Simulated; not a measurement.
CH3CuGeSi at 2 levels of theory: results, times and hardware

CH3CuGeSi has 7 atoms, and is taken here as neutral and with spin multiplicity 1. A run at the CCSD(T)/def2-SVP level (110 basis functions) needed 12 s, on 2 threads of an Intel Xeon 6975P-C (Granite Rapids). Every run below took under a minute.

Neighbour distances include: Cu–Ge 2.45 Å, Ge–Si 2.63 Å, Cu–Si 2.27 Å, Ge–C 1.90 Å. Single points, run with an electronic-structure code. Each run used 2 threads of an Intel Xeon 6975P-C (Granite Rapids).

Method   Basis                       Energy (hartree)  Correlation energy (hartree)  Wall time  Notes
MP2      def2-TZVPP (227 functions)  −4044.19082       −1.44041                      7.8 s      20 frozen orbitals
CCSD(T)  def2-SVP (110 functions)    −4043.00179       −0.89347                      12 s       20 frozen orbitals

No ratio is drawn from the two times, since the runs differ in settings.

The CCSD(T)/def2-SVP run was launched with:
    dft run input.yaml --threads 2 --pin off --max-ram 4350MiB --events-out events.jsonl --progress --plain --runs-dir runs

Times are wall-clock times, each measured once on a host shared with other jobs, which makes it rough. The program was a development build of December 2026, and later builds may differ in speed. Unless noted, its times include a search for a lower state from other starts. The results hold for the settings shown, and need not be converged.
